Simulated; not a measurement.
# CH3BBrMg at 2 levels of theory: results, times and hardware

CH3BBrMg has 7 atoms, and is taken here as neutral and with spin multiplicity 2. A run at the r²SCAN-D4/def2-SVP level (93 basis functions) took 3.9 s, on 2 threads of an Arm Neoverse V1.

Neighbour distances include: Mg–Br 2.44 Å, Mg–C 2.30 Å, Mg–B 2.46 Å, B–C 1.35 Å. Single points, computed with an electronic-structure code. Settings: unrestricted. Hardware for each run: 2 threads of an Arm Neoverse V1.
- r²SCAN-D4 (def2-SVP, 93 functions; no search from other starts): 3.9 s; energy −2838.42202 hartree
- HF (STO-3G, 40 functions): 0.83 s; energy −2805.22200 hartree

No cost ratio is given, since the runs differ in settings.

The r²SCAN-D4/def2-SVP run was launched with `dft run input.yaml --threads 2 --pin off --max-ram 4350MiB --events-out events.jsonl --progress --plain --runs-dir runs`.

Times are wall-clock times, each measured once on a host shared with other jobs, which makes it rough. The times of the program are those of a development build of December 2026. Unless noted, its times include a search for a lower state from other starts. Results belong to these settings; their convergence is not shown here.
